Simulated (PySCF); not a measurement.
SbN3H6: results and run times by method

SbN3H6 has 10 atoms, and is taken here as neutral and with spin multiplicity 1. A run at the CCSD(T)/def2-SVP level (98 basis functions) took 98 s in PySCF, on 2 threads of an Arm Neoverse V2.

Neighbour distances: Sb–N 2.03 Å, N–H 1.01 Å. Single points, run with PySCF 2.14.0. Settings: density fitting; core potential. Each one ran with 2 threads of an Arm Neoverse V2.

Method     Basis                       Energy (hartree)  Correlation energy (hartree)  HOMO–LUMO gap (eV)  Dipole (D)  Wall time  Notes
PBE-D4     def2-TZVPP (227 functions)  −408.02538        –                             4.16                1.40        21 s
SVWN5      def2-TZVPP (227 functions)  −406.50079        –                             4.15                1.44        16 s
r²SCAN-D4  def2-TZVPP (227 functions)  −408.22559        –                             4.68                1.44        47 s
B3LYP-D4   def2-TZVPP (227 functions)  −408.32005        –                             5.65                1.65        19 s
PBE0-D4    def2-TZVPP (227 functions)  −408.03998        –                             6.11                1.53        19 s
ωB97M-V    def2-TZVPP (227 functions)  −408.11446        –                             9.86                1.68        77 s
PBE-QIDH   def2-TZVPP (227 functions)  −407.81267        –                             –                   –           20 s       7 frozen orbitals
MP2        def2-TZVPP (227 functions)  −407.20002        −1.00908                      –                   –           5.4 s      7 frozen orbitals
CCSD(T)    def2-SVP (98 functions)     −406.65609        −0.69975                      –                   –           98 s       7 frozen orbitals

On like hardware and at like settings, ωB97M-V/def2-TZVPP took about 3.7 times as long as PBE-D4/def2-TZVPP, PBE-QIDH/def2-TZVPP about as long and MP2/def2-TZVPP about 0.26 times. A ratio under one can come from fewer iterations or a quieter host. No ratio to PBE-D4/def2-TZVPP is drawn for CCSD(T)/def2-SVP, since the runs differ in settings.

The CCSD(T)/def2-SVP run was launched with:
    python input.py

Times are wall-clock times, each measured once on a host shared with other jobs, which makes it rough. The results hold for the settings shown, and need not be converged.
